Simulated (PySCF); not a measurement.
# C2H3F3O2S at 3 levels of theory: results, times and hardware

C2H3F3O2S (SMILES CS(=O)(=O)C(F)(F)F) has 11 atoms, and is taken here as neutral and with spin multiplicity 1. A run at the ωB97X-D3(BJ)/ma-def2-TZVP level (304 basis functions) finished in 18 s in PySCF, on 1 thread of an AMD EPYC 7R13 (Zen 3). Every run below took under a minute.

Neighbour distances: S–O 1.46 Å, C–S 1.78 to 1.88 Å, C–F 1.31 to 1.33 Å, C–H 1.10 Å. Single points, computed with PySCF 2.14.0 (with in-house routines). Settings: density fitting. Hardware for each run: 1 thread of an AMD EPYC 7R13 (Zen 3).
- LDA (def2-SVP, 131 functions): 10 s; energy −920.59036 hartree, HOMO–LUMO gap 7.02 eV, dipole 3.58 D
- HF (aug-cc-pVDZ, 215 functions): 3.7 s; energy −923.02427 hartree, HOMO–LUMO gap 13.55 eV, dipole 4.42 D
- ωB97X-D3(BJ) (ma-def2-TZVP, 304 functions): 18 s; energy −926.49391 hartree, HOMO–LUMO gap 12.54 eV, dipole 3.96 D

No ratio to LDA/def2-SVP is drawn for ωB97X-D3(BJ)/ma-def2-TZVP, since the runs differ in settings.

Each time is the wall time of a single run on a shared host, where other jobs can slow it. The results hold for the settings shown, and need not be converged.
